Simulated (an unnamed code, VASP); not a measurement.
# YRhTe3 at 2 levels of theory: results, times and hardware

The system is a periodic cell of composition YRhTe3. A relaxation of cell and atoms at the r²SCAN+rVV10 level (5 atoms, 6×6×4 k mesh) took 2.0 h in VASP, with 1 MPI rank on an AMD EPYC (Zen 5).

Starting cell: 5 atoms, edges of 4.356, 4.356 and 8.219 Å, angles of 105.3°, 105.3° and 90°, 28.94 Å³ per atom. Relaxation of cell and atoms, computed with VASP 6.6.1. Settings: plane waves to 550 eV with PAW (Rh_pv, Te, Y_sv); a 6×6×4 k mesh; no spin polarisation. r²SCAN+rVV10 took 2.0 h with 1 MPI rank on an AMD EPYC (Zen 5). Result: relaxed volume 29.54 Å³/atom, no gap.

The time of r²SCAN+rVV10 includes a first relaxation with PBE, which took 37 min.

Starting cell: 10 atoms, space group P1, edges of 4.371, 8.663 and 8.151 Å, angles of 104.7°, 103.8° and 89.4°, 28.95 Å³ per atom. Relaxation of cell and atoms, run with the unnamed code. Further output: fields on a grid. Settings: plane waves to 420 eV with PAW; a 4×2×2 k mesh; no spin polarisation; PBEsol. Result: relaxed volume 29.01 Å³/atom, no gap.

Each step of the r²SCAN+rVV10 run was launched with `mpirun -np 1 vasp_std > vasp.out`.

Each time is the wall time of a single run on a host shared with other jobs, which makes it rough. The unnamed code was a development build of December 2026. The results hold for the settings shown, and need not be converged.
